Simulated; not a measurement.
# The cost of calculations on CH3F3Sn

CH3F3Sn has 8 atoms, and is taken here as neutral and with spin multiplicity 3, which need not be its ground state. A run at the r²SCAN-D4/def2-SVP level (97 basis functions) finished in 1.6 s, on 2 threads of an Intel Xeon Platinum 8488C (Sapphire Rapids). Every run below took under ten seconds.

Neighbour distances: Sn–F 2.21 Å, C–H 1.08 Å. No bond of normal length joins CH3 and SnF3, which come within 2.79 Å. Single points, computed with an electronic-structure code. Settings: unrestricted. Hardware for each run: 2 threads of an Intel Xeon Platinum 8488C (Sapphire Rapids).

| Method | Basis | Energy (hartree) | Wall time | Notes |
| --- | --- | --- | --- | --- |
| r²SCAN-D4 | def2-SVP (97 functions) | −553.33403 | 1.6 s | no search from other starts; core potential |
| HF | STO-3G (50 functions) | −6296.35597 | 2.9 s |  |

No ratio is drawn from the two times, since the runs differ in settings. ⟨S²⟩ of the unrestricted determinant reaches 2.56, against 2.00 for a pure spin state.

The r²SCAN-D4/def2-SVP run was launched with `dft run input.yaml --threads 2 --pin off --max-ram 4350MiB --events-out events.jsonl --progress --plain --runs-dir runs`.

Times are wall-clock times, each measured once on a shared host, where other jobs can slow it. The program was a development build of December 2026, and later builds may differ in speed. Unless noted, its times include a search for a lower state from other starts. Results belong to these settings; their convergence is not shown here.
